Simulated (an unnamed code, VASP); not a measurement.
# What r²SCAN cost for CsLi2Cl3

The system is a crystal of composition CsLi2Cl3. A relaxation of cell and atoms at the r²SCAN+rVV10 level (6 atoms, 6×6×6 k mesh) needed 33 min in VASP, with 1 MPI rank on an AMD EPYC (Zen 5).

Starting cell: 6 atoms, space group P6/mmm, edges of 6.698, 6.698 and 3.450 Å, angles of 90°, 90° and 120°, 22.34 Å³ per atom. Relaxation of cell and atoms, run with VASP 6.6.1. Settings: plane waves to 830 eV with PAW (Cl, Cs_sv, Li_sv); a 6×6×6 k mesh; no spin polarisation. r²SCAN+rVV10 took 33 min with 1 MPI rank on an AMD EPYC (Zen 5). Result: relaxed volume 22.49 Å³/atom, gap 5.12 eV.

The time of r²SCAN+rVV10 includes a first relaxation with PBE, which took 7.7 min.

Starting cell: 6 atoms, space group P6/mmm, edges of 6.724, 6.724 and 3.711 Å, angles of 90°, 90° and 120°, 24.21 Å³ per atom. Relaxation of cell and atoms, run with the unnamed code. Settings: plane waves to 420 eV with PAW; a 6×6×6 k mesh; no spin polarisation; PBEsol. Result: relaxed volume 22.34 Å³/atom, gap 4.30 eV.

Each step of the r²SCAN+rVV10 run was launched with `mpirun -np 1 vasp_std > vasp.out`.

Times are wall-clock times, each measured once on a shared host, where other jobs can slow it. The unnamed code was a development build of December 2026. Gaps are read on the k mesh, which can miss the band edges. Results belong to these settings; their convergence is not shown here.
